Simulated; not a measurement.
# CH4AuO: results and run times by method

CH4AuO (SMILES O[CH2][AuH-]) has 7 atoms, and is taken here with a charge of −1 and with spin multiplicity 1. A run at the CCSD(T)/def2-SVPD level (110 basis functions) took 17 s, on 2 threads of an Arm Neoverse V2. Every run below took under a minute.

Neighbour distances include: Au–C 2.12 Å, C–O 1.46 Å, Au–H 1.66 Å, O–H 0.96 Å. Single points, computed with an electronic-structure code. Settings: core potential. Each one ran with 2 threads of an Arm Neoverse V2.
- MP2 (def2-TZVPPD, 204 functions; 2 frozen orbitals): 2.9 s; energy −250.99917 hartree, correlation energy −1.11324 hartree
- CCSD(T) (def2-SVPD, 110 functions; 2 frozen orbitals): 17 s; energy −250.53948 hartree, correlation energy −0.79384 hartree

No ratio is drawn from the two times, since the runs differ in settings.

The CCSD(T)/def2-SVPD run was launched with `dft run input.yaml --threads 2 --pin off --max-ram 4350MiB --events-out events.jsonl --progress --plain --runs-dir runs`.

Times are wall-clock times, each measured once on a host shared with other jobs, which makes it rough. The times of the program are those of a development build of December 2026. Unless noted, its times include a search for a lower state from other starts. The results hold for the settings shown, and need not be converged.
